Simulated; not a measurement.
# How long does HSE06 take for WCu2Se4?

The system is a crystal of composition WCu2Se4. A run at the HSE06 level (7 atoms, 4×4×4 k mesh) finished in 4.3 min, on 4 threads of an Arm Neoverse V1. Every run below took under five minutes.

Cell: 7 atoms, space group I-42m, edges of 6.658 Å, angles of 131°, 131° and 71.7°, 23.46 Å³ per atom. Single points with forces, stress and bands on a path, computed with an electronic-structure code. Settings: no spin polarisation. Each one ran with 4 threads of an Arm Neoverse V1.
- PBE (plane waves to 420 eV with PAW; 6×6×6 mesh): 26 s; gap 1.24 eV, pressure 3.2 GPa, largest force 0.335 eV/Å
- r²SCAN (plane waves to 500 eV with PAW; 6×6×6 mesh): 27 s; gap 1.40 eV, pressure 1.0 GPa, largest force 0.040 eV/Å
- HSE06 (plane waves to 420 eV with PAW; 4×4×4 mesh): 4.3 min; gap 1.96 eV, pressure 1.3 GPa, largest force 0.326 eV/Å
- PBE0 (plane waves to 420 eV with PAW; 4×4×4 mesh): 4.3 min; gap 2.65 eV, pressure 1.2 GPa, largest force 0.329 eV/Å

No ratio to PBE is drawn for r²SCAN, HSE06 or PBE0, since the runs differ in settings.

Starting cell: 7 atoms, space group I-42m, edges of 6.532 Å, angles of 130.2°, 130.2° and 73.1°, 22.69 Å³ per atom. Relaxation of cell and atoms, computed with an electronic-structure code. Further output: fields on a grid. Settings: plane waves to 500 eV with PAW; a 6×6×6 k mesh; no spin polarisation. r²SCAN+rVV10 took 2.9 min on 4 threads of an Arm Neoverse V1. Result: relaxed volume 23.46 Å³/atom, gap 1.39 eV.

The HSE06 run was launched with `dft run input.yaml --threads 4 --pin off --max-ram 5529MiB --backend cpu --events-out ev --progress --plain --runs-dir out`.

Each time is the wall time of a single run on a host shared with other jobs, which makes it rough. The times of the program are those of a development build of December 2026. Gaps are read on the k mesh, which can miss the band edges. Results belong to these settings; their convergence is not shown here.
